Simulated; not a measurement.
# Co36O at 3 levels of theory: results, times and hardware

The system is a supercell of composition Co36O. A run at the r²SCAN level (37 atoms, 2×2×2 k mesh) finished in 2.0 min, on one NVIDIA H100 GPU and 2 threads of an AMD EPYC 7R13 (Zen 3).

Cell: 37 atoms, edges of 7.477, 7.477 and 8.065 Å, angles of 90°, 90° and 120°, 10.55 Å³ per atom. Single points with forces, computed with an electronic-structure code. Settings: a 2×2×2 k mesh; spin-polarised. Hardware for each run: one NVIDIA H100 GPU and 2 threads of an AMD EPYC 7R13 (Zen 3).

| Method | Basis | Gap (eV) | Largest force (eV/Å) | Net moment (μB) | Wall time |
| --- | --- | --- | --- | --- | --- |
| LDA | PAW (an earlier set), 420 eV | none | 0.369 | 54.58 | 32 s |
| PBEsol | PAW (an earlier set), 420 eV | none | 0.174 | 56.22 | 25 s |
| r²SCAN | PAW (an earlier set), 500 eV | none | – | 62.36 | 2.0 min |

No ratio to LDA is drawn for r²SCAN, since the runs differ in settings.

Times are wall-clock times, each measured once on a shared host, where other jobs can slow it. Other jobs may have used the GPU too. The program was a development build of December 2026, and later builds may differ in speed. With spin, its times can include a search for a lower state. The 2×2×2 mesh is coarse, and a denser one would cost more. Some runs may not have reached the lowest state. Results belong to these settings; their convergence is not shown here.
